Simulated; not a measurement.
# The cost of calculations on VFe

The system is a crystal of composition VFe. A relaxation of cell and atoms at the r²SCAN level (2 atoms, 14×14×14 k mesh) needed 6.0 min, on 1 thread of an Arm Neoverse V2.

Starting cell: 2 atoms, space group P4/mmm, edges of 2.835, 2.835 and 3.162 Å, angles of 90°, 12.71 Å³ per atom. Relaxation of cell and atoms, run with an electronic-structure code. Further output: populations. Settings: plane waves to 500 eV with PAW; a 14×14×14 k mesh; spin-polarised. r²SCAN took 6.0 min on 1 thread of an Arm Neoverse V2. Result: relaxed volume 12.69 Å³/atom, no gap, net moment 0.80 μB.

Starting cell: 2 atoms, space group P4/mmm, edges of 2.817, 2.817 and 3.156 Å, angles of 90°, 12.52 Å³ per atom. Relaxation of cell and atoms, computed with an electronic-structure code. Further output: populations. Settings: plane waves to 420 eV with PAW; an 8×8×6 k mesh; spin-polarised. PBEsol took 25 s on 1 thread of an Intel Xeon Platinum 8488C (Sapphire Rapids). Result: relaxed volume 11.44 Å³/atom, no gap, net moment 0.72 μB.

The r²SCAN run was launched with `dft run input.yaml --threads 1 --pin off --max-ram 2560MiB --backend cpu --events-out ev --progress --plain --runs-dir out`.

Times are wall-clock times, each measured once on a shared host, where other jobs can slow it. The program was a development build of December 2026, and later builds may differ in speed. With spin, its times can include a search for a lower state. Some runs may not have reached the lowest state. The results hold for the settings shown, and need not be converged.
